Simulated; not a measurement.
C3H4BF at 11 levels of theory: results, times and hardware

C3H4BF (SMILES BC1(F)C=C1) has 9 atoms, and is taken here as neutral and with spin multiplicity 1. A run at the CCSD(T)/def2-TZVPP level (211 basis functions) finished in 64 s, on 2 threads of an Intel Xeon at 2.6 GHz.

Neighbour distances include: C–F 1.40 Å, C–C 1.28 to 1.50 Å, B–C 1.53 Å, C–H 1.08 Å. Single points, run with an electronic-structure code. Each run used 2 threads of an Intel Xeon at 2.6 GHz.

Method      Basis                       Energy (hartree)  Correlation energy (hartree)  HOMO–LUMO gap (eV)  Dipole (D)  Wall time  Notes
BLYP-D4     def2-TZVPP (211 functions)  −241.33628        –                             4.43                –           2.1 s
revPBE-D4   def2-TZVPP (211 functions)  −241.34118        –                             4.45                –           2.0 s
B97M-V      def2-TZVPP (211 functions)  −241.37351        –                             4.99                –           7.5 s
r²SCAN-D4   def2-TZVPP (211 functions)  −241.26367        –                             5.01                2.40        4.4 s      also forces
HSE06-D4    def2-TZVPP (211 functions)  −241.10956        –                             5.89                –           3.1 s
PBE0-D4     def2-TZVPP (211 functions)  −241.12274        –                             6.67                –           2.7 s
r²SCAN0-D4  def2-TZVPP (211 functions)  −241.23607        –                             7.02                –           4.1 s
PBE-QIDH    def2-TZVPP (211 functions)  −241.07864        –                             –                   –           5.5 s      5 frozen orbitals
MP2         def2-QZVPP (405 functions)  −240.91974        −0.87631                      –                   –           20 s       5 frozen orbitals
RPA@PBE     def2-TZVPP (211 functions)  −241.29327        −1.31029                      –                   –           4.9 s      5 frozen orbitals
CCSD(T)     def2-TZVPP (211 functions)  −240.91117        −0.87827                      –                   –           64 s       5 frozen orbitals

With matching settings and hardware, PBE-QIDH/def2-TZVPP took about 2.7 times as long as BLYP-D4/def2-TZVPP, RPA@PBE/def2-TZVPP about 2.4 times and CCSD(T)/def2-TZVPP about 31 times. No ratio to BLYP-D4/def2-TZVPP is drawn for r²SCAN-D4/def2-TZVPP or MP2/def2-QZVPP, since the runs differ in settings.

The CCSD(T)/def2-TZVPP run was launched with:
    dft run in.yaml --threads 2 --pin off --events-out ev --progress --plain --max-ram 4352MiB

Each time is the wall time of a single run on a host shared with other jobs, which makes it rough. The program was a development build of December 2026, and later builds may differ in speed. Unless noted, its times include a search for a lower state from other starts. The results hold for the settings shown, and need not be converged.
